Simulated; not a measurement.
# How long does PBE0 take for C22H23BrS?

C22H23BrS has 47 atoms, and is taken here with a charge of +1 and with spin multiplicity 2. A run at the PBE0-D4/def2-TZVP level (905 basis functions) needed 31 s, on one NVIDIA H100 GPU and 2 threads of an AMD EPYC 7R13 (Zen 3). Every run below took under a minute.

Neighbour distances: C–S 1.80 to 1.87 Å, C–C 1.40 to 1.55 Å, C–H 1.10 to 1.11 Å. No bond of normal length joins C22H23S and Br, which come within 2.49 Å. Single points, run with an electronic-structure code. Settings: def2-TZVP (905 functions); unrestricted; no search from other starts; density fitting. Hardware for each run: one NVIDIA H100 GPU and 2 threads of an AMD EPYC 7R13 (Zen 3).
- BLYP-D4 (started from an earlier run): 11 s; energy −3824.31959 hartree
- PBE-D4 (started from an earlier run): 12 s; energy −3822.94047 hartree
- PBE0-D4: 31 s; energy −3823.13721 hartree

No ratio to PBE-D4 is drawn for PBE0-D4, since the runs differ in settings.

The PBE0-D4 run was launched with `dft run in.yaml --threads 2 --pin off --events-out ev --progress --plain --max-ram 22528MiB --backend cuda --devices 0, --max-vram 18GiB`.

Each time is the wall time of a single run on a host shared with other jobs, which makes it rough. Other jobs may have used the GPU too. The program was a development build of December 2026, and later builds may differ in speed. The results hold for the settings shown, and need not be converged.
